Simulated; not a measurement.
# How long does CCSD(T) take for B2NH4?

B2NH4 has 7 atoms, and is taken here as neutral and with spin multiplicity 2. A run at the CCSD(T)/def2-TZVPP level (149 basis functions) took 33 s, on 2 threads of an AMD EPYC 7B13 (Zen 3).

Neighbour distances: B–N 1.34 to 1.49 Å, B–B 1.96 Å, N–H 1.01 Å, B–H 1.18 to 1.20 Å. Single points, run with an electronic-structure code. Settings: def2-TZVPP (149 functions); unrestricted. Hardware for each run: 2 threads of an AMD EPYC 7B13 (Zen 3).
- PBE-D4: 1.6 s; energy −106.69513 hartree
- r²SCAN-D4: 3.3 s; energy −106.78389 hartree
- B3LYP-D4: 2.1 s; energy −106.86900 hartree
- PBE0-D4: 2.2 s; energy −106.71157 hartree
- ωB97M-V: 5.5 s; energy −106.79191 hartree
- CCSD(T) (3 frozen orbitals): 33 s; energy −106.59438 hartree, correlation energy −0.44782 hartree

No ratio to PBE-D4 is drawn for the higher levels, because of different settings or searches for a lower state.

The CCSD(T) run was launched with `dft run in.yaml --threads 2 --pin off --events-out ev --progress --plain --max-ram 4352MiB`.

Times are wall-clock times, each measured once on a shared host, where other jobs can slow it. The times of the program are those of a development build of December 2026. Unless noted, its times include a search for a lower state from other starts. The results hold for the settings shown, and need not be converged.
